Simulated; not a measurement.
# How long does PBE0 take for Ba4O5?

Ba4O5 has 9 atoms, and is taken here with a charge of −1 and with spin multiplicity 2. A run at the PBE0-D4/def2-TZVPD level (360 basis functions) finished in 97 s, on 4 threads of an Arm Neoverse V1. Every run below took under five minutes.

Neighbour distances: Ba–Ba 3.65 to 3.78 Å, Ba–O 2.39 to 2.61 Å, O–O 1.48 Å. Single points, run with an electronic-structure code. Settings: def2-TZVPD (360 functions); unrestricted; no search from other starts; core potential. Each one ran with 4 threads of an Arm Neoverse V1.

| Method | Energy (hartree) | Wall time | Notes |
| --- | --- | --- | --- |
| PBE-D4 | −478.37849 | 71 s | started from an earlier run |
| LC-ωPBE | −478.49518 | 85 s | started from an earlier run |
| PBE0-D4 | −478.24001 | 97 s |  |

No ratio to PBE-D4 is drawn for LC-ωPBE or PBE0-D4, because of different settings or a start from an earlier run. The highest filled level lies above zero in at least one run, where the extra charge is then held only by the finite basis.

The PBE0-D4 run was launched with `dft run in.yaml --threads 4 --pin off --events-out ev --progress --plain --max-ram 4787MiB`.

Each time is the wall time of a single run on a host shared with other jobs, which makes it rough. The program was a development build of December 2026, and later builds may differ in speed. The results hold for the settings shown, and need not be converged.
